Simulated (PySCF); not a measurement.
# C9H9FO2: results and run times by method

C9H9FO2 (SMILES CC(F)(C(=O)O)c1ccccc1) has 21 atoms, and is taken here as neutral and with spin multiplicity 1. An NMR calculation at the B3LYP/pcSseg-1 level (249 basis functions) finished in 76 s in PySCF, on 1 thread of an AMD EPYC 9R14 (Zen 4).

Neighbour distances include: C–F 1.38 Å, C–O 1.20 to 1.33 Å, C–C 1.38 to 1.53 Å, O–H 0.97 Å. NMR calculations, computed with PySCF 2.14.0 (with in-house routines). Settings: pcSseg-1 (249 functions); density fitting. Each run used 1 thread of an AMD EPYC 9R14 (Zen 4).

| Method | Mean C shielding (ppm) | Mean H shielding (ppm) | HOMO–LUMO gap (eV) | Wall time | Notes |
| --- | --- | --- | --- | --- | --- |
| PBE | 59.9 | 26.02 | 4.68 | 2.1 min |  |
| B3LYP | 56.9 | 26.20 | 6.30 | 76 s |  |
| PBE0 | 62.8 | 26.01 | 6.72 | 1.8 min | also fields on a grid |

No ratio to PBE is drawn for B3LYP or PBE0, because of different settings or possibly different loads on the hosts. A busy host probably lengthened the runs of PBE, B3LYP and PBE0.

Each time is the wall time of a single run on a host shared with other jobs, which makes it rough. Results belong to these settings; their convergence is not shown here.
